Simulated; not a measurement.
The cost of calculations on C24H30

C24H30 has 54 atoms, and is taken here as neutral and with spin multiplicity 1. A run at the PBE0-D4/def2-TZVP level (924 basis functions) took 7.5 s, on one NVIDIA H100 GPU and 2 threads of an AMD EPYC 7R13 (Zen 3), building on an earlier run. Every run below took under a minute.

Neighbour distances: C–C 1.53 to 1.58 Å, C–H 1.11 Å. Single points, run with an electronic-structure code. Settings: def2-TZVP (924 functions); no search from other starts; density fitting; started from an earlier run. Each one ran with one NVIDIA H100 GPU and 2 threads of an AMD EPYC 7R13 (Zen 3).

Method     Energy (hartree)  HOMO–LUMO gap (eV)  Dipole (D)  Wall time  Notes
PBE-D4     −931.81657        5.31                –           6.5 s
r²SCAN-D4  −932.47038        5.99                0.11        13 s       also forces
PBE0-D4    −931.96837        7.27                –           7.5 s

No ratio to PBE-D4 is drawn for r²SCAN-D4 or PBE0-D4, because of different settings or a start from an earlier run. A busy host probably lengthened the run of r²SCAN-D4.

The PBE0-D4 run was launched with:
    dft run in.yaml --threads 2 --pin off --events-out ev --progress --plain --max-ram 20480MiB --backend cuda --devices 0, --max-vram 18GiB

Times are wall-clock times, each measured once on a shared host, where other jobs can slow it. Other jobs may have used the GPU too. The times of the program are those of a development build of December 2026. The results hold for the settings shown, and need not be converged.
